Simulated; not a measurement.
# LiMgHg2 at 2 levels of theory: results, times and hardware

The system is a crystal of composition LiMgHg2. A relaxation of cell and atoms at the r²SCAN level (4 atoms, 12×12×12 k mesh) took 53 s, on 1 thread of an Arm Neoverse V2. Every run below took under a minute.

Starting cell: 4 atoms, space group Fm-3m, edges of 4.779 Å, angles of 60°, 19.29 Å³ per atom. Relaxations of cell and atoms, run with an electronic-structure code. Settings: a 12×12×12 k mesh; no spin polarisation.

| Method | Basis | Relaxed volume (Å³/atom) | Gap (eV) | Wall time | Hardware |
| --- | --- | --- | --- | --- | --- |
| PBE | PAW, 420 eV | 20.17 | none | 39 s | 1 thread, Arm Neoverse V1 |
| r²SCAN | PAW, 500 eV | 19.37 | none | 53 s | 1 thread, Arm Neoverse V2 |

No ratio is drawn from the two times, since the runs differ in hardware and settings.

The r²SCAN run was launched with `dft run input.yaml --threads 1 --pin off --max-ram 2560MiB --backend cpu --events-out ev --progress --plain --runs-dir out`.

Each time is the wall time of a single run on a host shared with other jobs, which makes it rough. The program was a development build of December 2026, and later builds may differ in speed. Results belong to these settings; their convergence is not shown here.
